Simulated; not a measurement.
# Al31O47Cl at 2 levels of theory: results, times and hardware

The system is a supercell of composition Al31O47Cl with a charge of −1 per cell. A run at the r²SCAN level (79 atoms, 1×1×1 k mesh) needed 5.6 s, on one NVIDIA H100 GPU and 4 threads of an AMD EPYC 7R13 (Zen 3). Every run below took under ten seconds.

Cell: 79 atoms, edges of 10.361 Å, angles of 55.3°, 8.87 Å³ per atom. Single points with forces, run with an electronic-structure code. Settings: a 1×1×1 k mesh; spin-polarised; total moment held. Each one ran with one NVIDIA H100 GPU and 4 threads of an AMD EPYC 7R13 (Zen 3).
- PBE (plane waves to 420 eV with PAW (an earlier set); started from an earlier run): 4.3 s; gap 0.04 eV, largest force 0.032 eV/Å, net moment 1.00 μB
- r²SCAN (plane waves to 500 eV with PAW (an earlier set)): 5.6 s; gap 0.05 eV, largest force 0.251 eV/Å, net moment 1.00 μB

No ratio is drawn from the two times, since the runs differ in settings.

Times are wall-clock times, each measured once on a shared host, where other jobs can slow it. Other jobs may have used the GPU too. The times of the program are those of a development build of December 2026. With spin, its times can include a search for a lower state. Gaps lie between the cell's highest filled and lowest empty level on the k mesh. The 1×1×1 mesh is coarse, and a denser one would cost more. The results hold for the settings shown, and need not be converged.
